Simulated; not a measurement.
# What r²SCAN and CCSD(T) cost for C4H3NO2S

C4H3NO2S (SMILES O=C(O)c1cnsc1) has 11 atoms, and is taken here as neutral and with spin multiplicity 1. A run at the CCSD(T)/def2-SVP level (131 basis functions) needed 23 s, on 4 threads of an Arm Neoverse V1.

Neighbour distances include: N–S 1.68 Å, C–S 1.71 Å, C–O 1.21 to 1.35 Å, C–N 1.31 Å. Single points, computed with an electronic-structure code. Each run used 4 threads of an Arm Neoverse V1.

| Method | Basis | Energy (hartree) | Correlation energy (hartree) | HOMO–LUMO gap (eV) | Dipole (D) | Wall time | Notes |
| --- | --- | --- | --- | --- | --- | --- | --- |
| PBE0 | def2-SVPD (197 functions) | −756.73048 | – | 6.16 | 2.93 | 5.4 s | also forces |
| MP2 | def2-TZVPP (301 functions) | −756.53330 | −1.45460 | – | – | 8.1 s | 12 frozen orbitals |
| CCSD(T) | def2-SVP (131 functions) | −755.75865 | −1.24496 | – | – | 23 s | 12 frozen orbitals |

No ratio to PBE0/def2-SVPD is drawn for MP2/def2-TZVPP or CCSD(T)/def2-SVP, since the runs differ in settings.

Another geometry was used too. Neighbour distances include: N–S 1.63 Å, C–S 1.70 Å, C–O 1.20 to 1.34 Å, C–N 1.30 Å. Single point, computed with an electronic-structure code. Settings: def2-SVP (131 functions); no search from other starts. r²SCAN-D4 took 1.8 s on 4 threads of an Arm Neoverse V1. Result: energy −757.02174 hartree.

The CCSD(T)/def2-SVP run was launched with `dft run input.yaml --threads 4 --pin off --max-ram 7830MiB --events-out events.jsonl --progress --plain --runs-dir runs`.

Each time is the wall time of a single run on a shared host, where other jobs can slow it. The times of the program are those of a development build of December 2026. Unless noted, its times include a search for a lower state from other starts. Results belong to these settings; their convergence is not shown here.
